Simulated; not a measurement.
Timings for TaHO2: PBE, CCSDT(Q) and more

TaHO2 has 4 atoms, and is taken here with a charge of +1 and with spin multiplicity 2. A run at the CCSDT(Q)/def2-SVP level (65 basis functions) took 18 s, on one NVIDIA H100 GPU and 2 threads of an AMD EPYC 7R13 (Zen 3). Every run below took under a minute.

Neighbour distances: Ta–O 1.72 Å, Ta–H 1.78 Å. Single points, computed with an electronic-structure code. Settings: def2-SVP (65 functions); unrestricted; core potential.

Method    Energy (hartree)  Correlation energy (hartree)  Wall time  Hardware                                            Notes
PBE       −207.51171        –                             8.5 s      1 thread, AMD EPYC 7R13 (Zen 3)
r²SCAN    −207.57310        –                             12 s       1 thread, AMD EPYC 7R13 (Zen 3)                     also forces
HF        −206.24059        –                             5.5 s      1 thread, AMD EPYC 7R13 (Zen 3)
B3LYP     −207.63027        –                             5.5 s      1 thread, AMD EPYC 7R13 (Zen 3)
HSE06     −207.42637        –                             7.5 s      1 thread, AMD EPYC 7R13 (Zen 3)
ωB97M-V   −207.46204        –                             30 s       1 thread, AMD EPYC 7R13 (Zen 3)                     also forces
B2PLYP    −207.29953        –                             14 s       1 thread, AMD EPYC 7R13 (Zen 3)                     6 frozen orbitals
RPA@PBE   −206.95578        −0.80034                      15 s       1 thread, AMD EPYC 7R13 (Zen 3)                     6 frozen orbitals
CCSD(T)   −206.76446        −0.52387                      46 s       1 thread, AMD EPYC 7R13 (Zen 3)                     6 frozen orbitals; also forces
CCSDT(Q)  −206.77061        −0.53000                      18 s       1 × NVIDIA H100 + 2 threads, AMD EPYC 7R13 (Zen 3)  6 frozen orbitals

No ratio to PBE is drawn for the higher levels, because of different hardware or settings or searches for a lower state. ⟨S²⟩ of the unrestricted determinant reaches 1.09, against 0.75 for a pure spin state. CCSDT(Q) lies 6.15 millihartree below CCSD(T). The T1 diagnostic reaches 0.065, so coupled cluster is less dependable here than usual.

The CCSDT(Q) run was launched with:
    dft run in.yaml --threads 2 --pin off --events-out ev --progress --plain --max-ram 15360MiB --backend cuda --devices 0, --max-vram 18GiB

Each time is the wall time of a single run on a host shared with other jobs, which makes it rough. Other jobs may have used the GPU too. The program was a development build of December 2026, and later builds may differ in speed. Unless noted, its times include a search for a lower state from other starts. Results belong to these settings; their convergence is not shown here.
